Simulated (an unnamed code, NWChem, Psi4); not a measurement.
# KI: results and run times by method

KI (SMILES [K][I]) has 2 atoms, and is taken here as neutral and with spin multiplicity 1. A run at the full CI/STO-3G level (40 basis functions) finished in 6.6 s in the unnamed code, on 1 thread of an Arm Neoverse V1.

Neighbour distances: K–I 3.05 Å. Single points, computed with the unnamed code. Hardware for each run: 1 thread of an Arm Neoverse V1.

| Method | Basis | Energy (hartree) | Correlation energy (hartree) | Wall time | Notes |
| --- | --- | --- | --- | --- | --- |
| BLYP | STO-3G (40 functions) | −7446.51188 | – | 2.4 s |  |
| PBE | STO-3G (40 functions) | −7445.82439 | – | 2.2 s |  |
| r²SCAN | STO-3G (40 functions) | −7446.85516 | – | 6.3 s |  |
| HF | STO-3G (40 functions) | −7443.85764 | – | 0.56 s |  |
| B3LYP | STO-3G (40 functions) | −7446.69234 | – | 3.3 s |  |
| HSE06 | STO-3G (40 functions) | −7446.27375 | – | 3.3 s |  |
| PBE0 | STO-3G (40 functions) | −7446.25630 | – | 2.9 s |  |
| B2PLYP | STO-3G (40 functions) | −7446.01459 | – | 3.9 s | 23 frozen orbitals |
| MP2 | STO-3G (40 functions) | −7443.87489 | −0.01725 | 0.60 s | 23 frozen orbitals |
| RPA@PBE | STO-3G (40 functions) | −7443.89242 | −0.04230 | 3.3 s | 23 frozen orbitals |
| FIC-NEVPT4(SD)(8,8) | def2-mTZVP (54 functions) | −896.01716 | – | 17 s | core potential |
| CCSD(T) | STO-3G (40 functions) | −7443.87856 | −0.02092 | 0.77 s | 23 frozen orbitals |
| CCSD(T) | def2-TZVPPD (95 functions) | −896.56310 | −0.65478 | 12 s | 9 frozen orbitals; core potential |
| CCSDT | STO-3G (40 functions) | −7443.87863 | −0.02098 | 1.6 s | 23 frozen orbitals |
| CCSDT(Q) | STO-3G (40 functions) | −7443.87862 | −0.02098 | 1.9 s | 23 frozen orbitals |
| CCSDTQ | STO-3G (40 functions) | −7443.87861 | −0.02097 | 69 s | 23 frozen orbitals |
| full CI | STO-3G (40 functions) | −7443.87861 | – | 6.6 s | 23 frozen orbitals |

With matching settings and hardware, B2PLYP/STO-3G took about 1.6 times as long as BLYP/STO-3G, RPA@PBE/STO-3G about 1.4 times and full CI/STO-3G about 2.8 times. No ratio to BLYP/STO-3G is drawn for some of the others, because of different settings, a very short run or possibly different loads on the hosts.

The geometry is the same as above. Single points, run with Psi4 1.11. Settings: def2-TZVPPD (95 functions); core potential.

| Method | Energy (hartree) | Correlation energy (hartree) | HOMO–LUMO gap (eV) | Dipole (D) | Notes |
| --- | --- | --- | --- | --- | --- |
| PBE | −897.48141 | – | 2.49 | 10.58 | also forces |
| M06-L | −897.87403 | – | 2.70 | 11.05 | also forces |
| HF | −895.90831 | – | 7.37 | 11.56 | also forces |
| ωB97X | −897.76850 | – | 7.42 | 11.31 | also forces |
| DSD-PBEP86 | −897.04808 | – | – | – | 9 frozen orbitals; density fitting for correlation |
| MP2 | −896.56859 | −0.66028 | – | – | 9 frozen orbitals |
| MP3 | −896.54420 | −0.63588 | – | – | 9 frozen orbitals |
| CCSD(T) | −896.56310 | −0.65478 | – | – | 9 frozen orbitals |

MP2 gives 101 % of the correlation energy of CCSD(T).

The geometry is the same as above. Single points, run with NWChem 7.3.0. Settings: def2-TZVPPD (95 functions); core potential.

| Method | Energy (hartree) | Correlation energy (hartree) | HOMO–LUMO gap (eV) | Dipole (D) | Notes |
| --- | --- | --- | --- | --- | --- |
| PBE | −897.48141 | – | – | – | also forces |
| r²SCAN | −897.79632 | – | – | – | also forces |
| HF | −895.90831 | – | 7.37 | 11.56 | also forces |
| PBE0 | −897.55845 | – | 4.00 | 10.95 | also forces |
| B2PLYP | −897.40065 | – | – | – | 9 frozen orbitals |
| MP2 | −896.56859 | −0.66028 | – | – | 9 frozen orbitals; also forces |
| CCSD(T) | −896.56310 | −0.65478 | – | – | 9 frozen orbitals |

MP2 gives 101 % of the correlation energy of CCSD(T).

Neighbour distances at the start: K–I 3.42 Å. Geometry optimisations, run with the unnamed code. Settings: core potential.

| Method | Basis | Energy (hartree) | Correlation energy (hartree) | Dipole (D) | Wall time | Hardware |
| --- | --- | --- | --- | --- | --- | --- |
| PBE-D4 | def2-SVPD (62 functions) | −897.39671 | – | 10.92 | 11 s | 1 thread, Intel Xeon Platinum 8375C (Ice Lake) |
| B3LYP-D4 | def2-SVPD (62 functions) | −897.74261 | – | 11.25 | 18 s | 1 thread, Intel Xeon Platinum 8375C (Ice Lake) |
| MP2 | def2-TZVPD | −896.56870 | −0.65990 | – | 20 s | 1 thread, Arm Neoverse V2 |
| CCSD(T) | def2-TZVPD | −896.56331 | −0.65438 | – | 4.8 min | 1 thread, Arm Neoverse V2 |

No ratio to PBE-D4/def2-SVPD is drawn for B3LYP-D4/def2-SVPD, MP2/def2-TZVPD or CCSD(T)/def2-TZVPD, because of different hardware or settings or possibly different numbers of steps.

The full CI/STO-3G run was launched with `dft run in.yaml --threads 1 --pin off --max-ram 2610MiB --events-out events.jsonl --progress --plain --runs-dir runs`.

Times are wall-clock times, each measured once on a shared host, where other jobs can slow it. The unnamed code was a development build of December 2026, and later builds may differ in speed. Unless noted, its times include a search for a lower state from other starts. Results belong to these settings; their convergence is not shown here.
